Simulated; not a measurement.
# CH2B2BrLi: results and run times by method

CH2B2BrLi has 7 atoms, and is taken here as neutral and with spin multiplicity 1. A run at the r²SCAN-D4/def2-SVP level (93 basis functions) finished in 1.7 s, on 1 thread of an Intel Xeon 6975P-C (Granite Rapids).

Neighbour distances: B–Br 1.89 Å, B–C 1.42 to 1.58 Å, B–B 1.50 Å, Li–C 1.90 Å. No bond of normal length joins CB2BrLi, H and H, which come within 0.81 Å. Single points, computed with an electronic-structure code. Hardware for each run: 1 thread of an Intel Xeon 6975P-C (Granite Rapids).
- r²SCAN-D4 (def2-SVP, 93 functions; no search from other starts): 1.7 s; energy −2670.11866 hartree
- HF (STO-3G, 40 functions): 0.20 s; energy −2639.12873 hartree

No ratio is drawn from the two times, since the runs differ in settings.

The r²SCAN-D4/def2-SVP run was launched with `dft run input.yaml --threads 1 --pin off --max-ram 2610MiB --events-out events.jsonl --progress --plain --runs-dir runs`.

Times are wall-clock times, each measured once on a host shared with other jobs, which makes it rough. The program was a development build of December 2026, and later builds may differ in speed. Unless noted, its times include a search for a lower state from other starts. Results belong to these settings; their convergence is not shown here.
